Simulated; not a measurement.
# AlBH2F2: results and run times by method

AlBH2F2 has 6 atoms, and is taken here as neutral and with spin multiplicity 1. A run at the r²SCAN-D4/def2-SVP level (70 basis functions) took 1.9 s, on 1 thread of an Arm Neoverse V1.

Neighbour distances: Al–F 1.70 Å, Al–B 1.97 Å, F–H 0.95 Å, B–H 1.18 Å. No bond of normal length joins AlBHF and HF, which come within 1.94 Å. Single points, computed with an electronic-structure code. Hardware for each run: 1 thread of an Arm Neoverse V1.

| Method | Basis | Energy (hartree) | Wall time | Notes |
| --- | --- | --- | --- | --- |
| r²SCAN-D4 | def2-SVP (70 functions) | −467.69299 | 1.9 s | no search from other starts |
| HF | STO-3G (26 functions) | −460.40408 | 0.14 s |  |

No ratio is drawn from the two times, since the runs differ in settings.

The r²SCAN-D4/def2-SVP run was launched with `dft run input.yaml --threads 1 --pin off --max-ram 2610MiB --events-out events.jsonl --progress --plain --runs-dir runs`.

Times are wall-clock times, each measured once on a shared host, where other jobs can slow it. The program was a development build of December 2026, and later builds may differ in speed. Unless noted, its times include a search for a lower state from other starts. The results hold for the settings shown, and need not be converged.
